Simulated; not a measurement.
# How long does CCSD(T) take for C2H6ClNOSi?

C2H6ClNOSi (SMILES NC(=O)[SiH2]CCl) has 12 atoms, and is taken here as neutral and with spin multiplicity 1. A run at the CCSD(T)/def2-TZVPP level (292 basis functions) took 5.5 s, on one NVIDIA H100 GPU and 2 threads of an AMD EPYC 7R13 (Zen 3). Every run below took under ten seconds.

Neighbour distances include: C–Cl 1.79 Å, Si–C 1.88 to 1.92 Å, C–O 1.22 Å, C–N 1.35 Å. Single points, run with an electronic-structure code. Each run used one NVIDIA H100 GPU and 2 threads of an AMD EPYC 7R13 (Zen 3).

| Method | Basis | Energy (hartree) | Correlation energy (hartree) | HOMO–LUMO gap (eV) | Dipole (D) | Wall time | Notes |
| --- | --- | --- | --- | --- | --- | --- | --- |
| PBE-D4 | def2-TZVPP (292 functions) | −959.04413 | – | 4.18 | 3.57 | 3.6 s | also forces |
| r²SCAN-D4 | def2-TZVPP (292 functions) | −959.44977 | – | 4.63 | 3.70 | 3.8 s | also forces |
| PBE0-D4 | def2-TZVPP (292 functions) | −959.11444 | – | 6.63 | – | 2.4 s |  |
| ωB97M-V | def2-TZVPP (292 functions) | −959.49442 | – | 10.98 | 3.67 | 3.8 s | also forces |
| ωB97X-V | def2-TZVPP (292 functions) | −959.43827 | – | 11.24 | – | 4.2 s |  |
| B2PLYP | def2-TZVPP (292 functions) | −959.20388 | – | – | – | 3.8 s | 14 frozen orbitals |
| MP2 | def2-QZVPP (548 functions) | −958.29111 | −1.16253 | – | – | 3.8 s | 14 frozen orbitals |
| CCSD(T) | def2-TZVPP (292 functions) | −958.27307 | −1.17578 | – | – | 5.5 s | 14 frozen orbitals |

No ratio to PBE-D4/def2-TZVPP is drawn for the higher levels, because of different settings or a GPU on a shared host.

The CCSD(T)/def2-TZVPP run was launched with `dft run in.yaml --threads 2 --pin off --events-out ev --progress --plain --max-ram 22528MiB --backend cuda --devices 0, --max-vram 18GiB`.

Each time is the wall time of a single run on a shared host, where other jobs can slow it. Other jobs may have used the GPU too. The times of the program are those of a development build of December 2026. Unless noted, its times include a search for a lower state from other starts. The results hold for the settings shown, and need not be converged.
